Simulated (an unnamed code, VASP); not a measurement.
# The cost of calculations on YSn7O16

The system is a supercell of composition YSn7O16 with a charge of −1 per cell. A run at the HSE06 level (24 atoms, 1×1×1 shifted k mesh) took 14 s in the unnamed code, on 8 threads of an Intel Xeon Platinum 8375C (Ice Lake), building on an earlier run.

Cell: 24 atoms, edges of 6.827, 6.827 and 6.476 Å, angles of 90°, 12.58 Å³ per atom. Single points with forces, run with the unnamed code. Settings: a 1×1×1 shifted k mesh; no spin polarisation. Each one ran with 8 threads of an Intel Xeon Platinum 8375C (Ice Lake).

| Method | Basis | Gap (eV) | Largest force (eV/Å) | Wall time | Notes |
| --- | --- | --- | --- | --- | --- |
| PBE | PAW (an earlier set), 550 eV | 3.14 | 0.018 | 2.4 s |  |
| r²SCAN | PAW (an earlier set), 500 eV | 3.77 | 0.362 | 3.6 s |  |
| HSE06 | PAW (an earlier set), 420 eV | 4.93 | 0.449 | 14 s | started from an earlier run; also populations and analysis of states |

No ratio to PBE is drawn for r²SCAN or HSE06, since the runs differ in settings.

The cell is the same as above. Single points with forces and stress, computed with VASP 6.6.1. Settings: no spin polarisation.

| Method | Basis | k mesh | Largest force (eV/Å) | Notes |
| --- | --- | --- | --- | --- |
| PBE | PAW (O, Sn_d, Y_sv), 520 eV | 1×1×1 | 0.323 | also fields on a grid |
| r²SCAN | PAW (O, Sn_d, Y_sv), 580 eV | 1×1×1 shifted | 0.239 | symmetry off |
| HSE06 | PAW (O, Sn_d, Y_sv), 520 eV | 1×1×1 shifted | 0.335 | PRECFOCK = Fast; symmetry off |

The HSE06 (unnamed code) run was launched with `dft run input.yaml --threads 8 --pin off --max-ram 19783MiB --backend cpu --events-out ev --progress --plain --runs-dir out`.

Times are wall-clock times, each measured once on a host shared with other jobs, which makes it rough. The times of the unnamed code are those of a development build of December 2026. Gaps lie between the cell's highest filled and lowest empty level on the k mesh. The 1×1×1 mesh is coarse, and a denser one would cost more. The results hold for the settings shown, and need not be converged.
